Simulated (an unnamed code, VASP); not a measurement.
# The cost of calculations on Hf8O16F

The system is a supercell of composition Hf8O16F with a charge of −1 per cell. A run at the HSE06 level (25 atoms, 1×1×1 shifted k mesh) finished in 25 s in the unnamed code, on 8 threads of an Intel Xeon Platinum 8175M (Skylake).

Cell: 25 atoms, edges of 7.328 Å, angles of 121.1°, 121.1° and 88.2°, 10.95 Å³ per atom. Single points with forces, computed with the unnamed code. Settings: no spin polarisation. Hardware for each run: 8 threads of an Intel Xeon Platinum 8175M (Skylake).

| Method | Basis | k mesh | Gap (eV) | Largest force (eV/Å) | Wall time |
| --- | --- | --- | --- | --- | --- |
| PBE | PAW (an earlier set), 420 eV | 2×2×2 shifted | 4.37 | 0.276 | 5.8 s |
| r²SCAN | PAW (an earlier set), 500 eV | 1×1×1 shifted | 5.08 | 0.123 | 4.7 s |
| HSE06 | PAW (an earlier set), 420 eV | 1×1×1 shifted | 6.29 | 0.156 | 25 s |

No ratio to PBE is drawn for r²SCAN or HSE06, since the runs differ in settings.

Cell: 25 atoms, edges of 7.328 Å, angles of 121.1°, 121.1° and 88.2°, 10.95 Å³ per atom. Its atoms' positions may differ from those above. Single points with forces and stress, run with VASP 6.6.1. Settings: a 1×1×1 k mesh; no spin polarisation.

| Method | Basis | Largest force (eV/Å) | Hardware | Notes |
| --- | --- | --- | --- | --- |
| PBE | PAW (F, Hf_pv, O), 520 eV | 0.101 | 1 MPI rank, Intel Xeon Platinum 8481C (Sapphire Rapids) |  |
| r²SCANh | PAW (F, Hf_pv, O), 580 eV | 0.265 | 1 × NVIDIA H100 + 1 MPI rank, AMD EPYC 7R13 (Zen 3) | PRECFOCK = Fast |

The HSE06 run was launched with `dft run input.yaml --threads 8 --pin off --max-ram 18841MiB --backend cpu --events-out ev --progress --plain --runs-dir out`.

Each time is the wall time of a single run on a shared host, where other jobs can slow it. The times of the unnamed code are those of a development build of December 2026. Gaps lie between the cell's highest filled and lowest empty level on the k mesh. The 1×1×1 mesh is coarse, and a denser one would cost more. Results belong to these settings; their convergence is not shown here.
